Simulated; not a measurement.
# How long does HSE06 take for Cd2SeO?

The system is a crystal of composition Cd2SeO. A run at the HSE06 level (4 atoms, 4×4×4 k mesh) took 18 s, on 4 threads of an Arm Neoverse V1. Every run below took under a minute.

Cell: 4 atoms, space group R-3m, edges of 6.375 Å, angles of 33.6°, 17.64 Å³ per atom. Single points with forces and stress, run with an electronic-structure code. Settings: no spin polarisation.
- PBE (plane waves to 420 eV with PAW; 8×8×8 mesh; also bands on a path): 5.1 s on 2 threads of an Arm Neoverse V2; no gap, pressure 3.0 GPa, largest force 0.039 eV/Å
- r²SCAN (plane waves to 500 eV with PAW; 6×6×6 mesh): 3.4 s on 4 threads of an Arm Neoverse V1; no gap, pressure 0.1 GPa, largest force 0.102 eV/Å
- HSE06 (plane waves to 420 eV with PAW; 4×4×4 mesh): 18 s on 4 threads of an Arm Neoverse V1; no gap, pressure 0.3 GPa, largest force 0.170 eV/Å

No ratio to PBE is drawn for r²SCAN or HSE06, since the runs differ in hardware and settings.

The HSE06 run was launched with `dft run input.yaml --threads 4 --pin off --max-ram 3686MiB --backend cpu --events-out ev --progress --plain --runs-dir out`.

Times are wall-clock times, each measured once on a host shared with other jobs, which makes it rough. The program was a development build of December 2026, and later builds may differ in speed. The 4×4×4 mesh is coarse, and a denser one would cost more. Results belong to these settings; their convergence is not shown here.
